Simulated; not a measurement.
# How long does r²SCAN take for CH3OTe?

CH3OTe (SMILES [O-]C[TeH]) has 6 atoms, and is taken here with a charge of −1 and with spin multiplicity 1. A run at the r²SCAN-D4/def2-SVPD level (102 basis functions) needed 3.9 s, on 1 thread of an Intel Xeon at 2.5 GHz (Skylake/Cascade Lake). Every run below took under ten seconds.

Neighbour distances: C–Te 2.37 Å, C–O 1.27 Å, Te–H 1.70 Å, C–H 1.12 to 1.13 Å. Single points, computed with an electronic-structure code. Each run used 1 thread of an Intel Xeon at 2.5 GHz (Skylake/Cascade Lake).

| Method | Basis | Energy (hartree) | Wall time | Notes |
| --- | --- | --- | --- | --- |
| r²SCAN-D4 | def2-SVPD (102 functions) | −383.13086 | 3.9 s | no search from other starts; core potential |
| HF | STO-3G (40 functions) | −6659.91703 | 0.94 s |  |

No cost ratio is given, since the runs differ in settings.

The r²SCAN-D4/def2-SVPD run was launched with `dft run input.yaml --threads 1 --pin off --max-ram 2610MiB --events-out events.jsonl --progress --plain --runs-dir runs`.

Each time is the wall time of a single run on a host shared with other jobs, which makes it rough. The times of the program are those of a development build of December 2026. Unless noted, its times include a search for a lower state from other starts. Results belong to these settings; their convergence is not shown here.
